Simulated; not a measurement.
# The cost of calculations on C6H19AlHfO4

C6H19AlHfO4 has 31 atoms, and is taken here as neutral and with spin multiplicity 1. A run at the CCSD(T)/def2-SVP level (270 basis functions) finished in 8.3 min, on 8 threads of an Intel Xeon Platinum 8559C (Emerald Rapids). Every run below took under ten minutes.

Neighbour distances include: Hf–O 1.93 to 1.99 Å, Al–O 1.89 Å, Al–C 1.97 to 2.14 Å, C–C 1.53 Å. The geometry comes from a search for a transition state. Single points, computed with an electronic-structure code. Settings: core potential.

| Method | Basis | Energy (hartree) | Dipole (D) | Wall time | Hardware | Notes |
| --- | --- | --- | --- | --- | --- | --- |
| LDA | def2-TZVPP | −826.36179 | 2.91 | 11 s | 8 threads, Intel Xeon Platinum 8488C (Sapphire Rapids) | also forces |
| PBE-D4 | def2-TZVPP | −831.19716 | 2.94 | 12 s | 8 threads, Intel Xeon Platinum 8488C (Sapphire Rapids) | also forces |
| B97M-V | def2-TZVPP | −831.81491 | 3.03 | 32 s | 8 threads, Intel Xeon Platinum 8488C (Sapphire Rapids) | also forces |
| r²SCAN-D4 | def2-TZVPP | −831.66507 | 2.98 | 15 s | 8 threads, Intel Xeon Platinum 8488C (Sapphire Rapids) | also forces |
| B3LYP-D4 | def2-TZVPP | −832.05270 | 3.02 | 27 s | 8 threads, Intel Xeon Platinum 8488C (Sapphire Rapids) | also forces |
| PBE0-D4 | def2-TZVPP | −831.22417 | 3.00 | 25 s | 8 threads, Intel Xeon Platinum 8488C (Sapphire Rapids) | also forces |
| ωB97M-V | def2-TZVPP | −831.62299 | 3.14 | 39 s | 8 threads, Intel Xeon Platinum 8488C (Sapphire Rapids) | also forces |
| PBE-QIDH | def2-TZVPP | −830.96883 | – | 36 s | 8 threads, Intel Xeon Platinum 8488C (Sapphire Rapids) |  |
| MP2 | def2-TZVPP | −830.09756 | – | 41 s | 8 threads, Intel Xeon Platinum 8488C (Sapphire Rapids) |  |
| CCSD(T) | def2-SVP (270 functions) | −829.00104 | – | 8.3 min | 8 threads, Intel Xeon Platinum 8559C (Emerald Rapids) |  |

At the same numerical settings on the same kind of machine, r²SCAN-D4/def2-TZVPP took about 1.3 times as long as PBE-D4/def2-TZVPP, and ωB97M-V/def2-TZVPP about 3.3 times. No ratio to PBE-D4/def2-TZVPP is drawn for PBE-QIDH/def2-TZVPP, MP2/def2-TZVPP or CCSD(T)/def2-SVP, since the runs differ in hardware or settings.

The CCSD(T)/def2-SVP run was launched with `dft run input.yaml --threads 8 --pin off --max-ram 18432MiB --backend cpu --events-out ev --progress --plain --runs-dir out`.

Times are wall-clock times, each measured once on a host shared with other jobs, which makes it rough. The times of the program are those of a development build of December 2026. Unless noted, its times include a search for a lower state from other starts. Results belong to these settings; their convergence is not shown here.
